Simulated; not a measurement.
# What HF and r²SCAN cost for CH3ClSiSn

CH3ClSiSn (SMILES [CH3][Sn](=[Si])[Cl]) has 7 atoms, and is taken here as neutral and with spin multiplicity 1. A run at the r²SCAN-D4/def2-SVP level (91 basis functions) needed 3.6 s, on 1 thread of an Arm Neoverse V1. Every run below took under ten seconds.

Neighbour distances: Sn–Cl 2.44 Å, Sn–Si 2.57 Å, Sn–C 2.36 Å, C–H 1.09 Å. Single points, computed with an electronic-structure code. Hardware for each run: 1 thread of an Arm Neoverse V1.
- r²SCAN-D4 (def2-SVP, 91 functions; no search from other starts; core potential): 3.6 s; energy −1003.58210 hartree
- HF (STO-3G, 53 functions): 0.93 s; energy −6742.54681 hartree

No cost ratio is given, since the runs differ in settings.

The r²SCAN-D4/def2-SVP run was launched with `dft run input.yaml --threads 1 --pin off --max-ram 2610MiB --events-out events.jsonl --progress --plain --runs-dir runs`.

Each time is the wall time of a single run on a shared host, where other jobs can slow it. The times of the program are those of a development build of December 2026. Unless noted, its times include a search for a lower state from other starts. The results hold for the settings shown, and need not be converged.
